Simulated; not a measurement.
# BS: results and run times by method

BS has 2 atoms, and is taken here with a charge of −1 and with spin multiplicity 1. A run at the CCSDT(Q)/aug-cc-pVTZ level (96 basis functions) needed 5.5 s, on one NVIDIA H100 GPU and 2 threads of an AMD EPYC 7R13 (Zen 3). Every run below took under ten seconds.

Neighbour distances: B–S 1.69 Å. Single points, computed with an electronic-structure code. Settings: aug-cc-pVTZ (96 functions).

| Method | Energy (hartree) | Correlation energy (hartree) | HOMO–LUMO gap (eV) | Wall time | Hardware | Notes |
| --- | --- | --- | --- | --- | --- | --- |
| BLYP | −423.06808 | – | – | 0.76 s | 1 thread, AMD EPYC 7R13 (Zen 3) |  |
| PBE | −422.86359 | – | 2.67 | 0.70 s | 1 thread, AMD EPYC 7R13 (Zen 3) |  |
| r²SCAN | −423.02846 | – | – | 1.4 s | 1 thread, AMD EPYC 7R13 (Zen 3) | also forces |
| HF | −422.23641 | – | – | 1.3 s | 1 thread, AMD EPYC 7R13 (Zen 3) | unrestricted |
| B3LYP | −423.09868 | – | – | 0.85 s | 1 thread, AMD EPYC 7R13 (Zen 3) |  |
| PBE0 | −422.89712 | – | 4.02 | 0.95 s | 1 thread, AMD EPYC 7R13 (Zen 3) | also forces |
| ωB97M-V | −423.04927 | – | 6.39 | 2.9 s | 1 thread, AMD EPYC 7R13 (Zen 3) | also forces |
| B2PLYP | −422.92803 | – | – | 1.3 s | 1 thread, AMD EPYC 7R13 (Zen 3) | 6 frozen orbitals |
| RPA@PBE | −422.67816 | −0.46007 | – | 1.1 s | 1 thread, AMD EPYC 7R13 (Zen 3) | 6 frozen orbitals |
| CCSD(T) | −422.54164 | −0.30522 | – | 8.0 s | 1 thread, AMD EPYC 7R13 (Zen 3) | 6 frozen orbitals; also forces |
| BCCD(T) | −422.54182 | −0.30540 | – | 2.1 s | 1 thread, AMD EPYC 7R13 (Zen 3) | 6 frozen orbitals |
| CCSDT(Q) | −422.54372 | −0.30729 | – | 5.5 s | 1 × NVIDIA H100 + 2 threads, AMD EPYC 7R13 (Zen 3) | 6 frozen orbitals |

With matching settings and hardware, ωB97M-V took about 2.0 times as long as r²SCAN, and CCSD(T) about 5.5 times. No ratio to r²SCAN is drawn for the other higher levels, because of different hardware or settings or a very short run. The highest filled level lies above zero in at least one run, where the extra charge is then held only by the finite basis. CCSDT(Q) lies 2.08 millihartree below CCSD(T).

The CCSDT(Q) run was launched with `dft run in.yaml --threads 2 --pin off --events-out ev --progress --plain --max-ram 16896MiB --backend cuda --devices 0, --max-vram 18GiB`.

Times are wall-clock times, each measured once on a shared host, where other jobs can slow it. Other jobs may have used the GPU too. The program was a development build of December 2026, and later builds may differ in speed. Unless noted, its times include a search for a lower state from other starts. The results hold for the settings shown, and need not be converged.
